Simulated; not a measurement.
Timings for C3H13N3Si: PBE, PBE0 and more

C3H13N3Si has 20 atoms, and is taken here with a charge of +1 and with spin multiplicity 2. A run at the PBE0-D4/def2-TZVP level (301 basis functions) needed 29 s, on 4 threads of an Intel Xeon at 2.7 GHz. Every run below took under a minute.

Neighbour distances include: Si–N 1.73 Å, C–N 1.45 Å, Si–H 1.50 Å, N–H 1.02 Å. Single points, run with an electronic-structure code. Settings: def2-TZVP (301 functions); unrestricted; no search from other starts. Each one ran with 4 threads of an Intel Xeon at 2.7 GHz.

Method     Energy (hartree)  Wall time  Notes
PBE-D4     −575.29312        8.0 s      started from an earlier run
revPBE-D4  −575.69501        8.5 s      started from an earlier run
PBE0-D4    −575.33853        29 s

No ratio to PBE-D4 is drawn for PBE0-D4, since the runs differ in settings.

The PBE0-D4 run was launched with:
    dft run in.yaml --threads 4 --pin off --events-out ev --progress --plain --max-ram 4787MiB

Each time is the wall time of a single run on a shared host, where other jobs can slow it. The program was a development build of December 2026, and later builds may differ in speed. The results hold for the settings shown, and need not be converged.
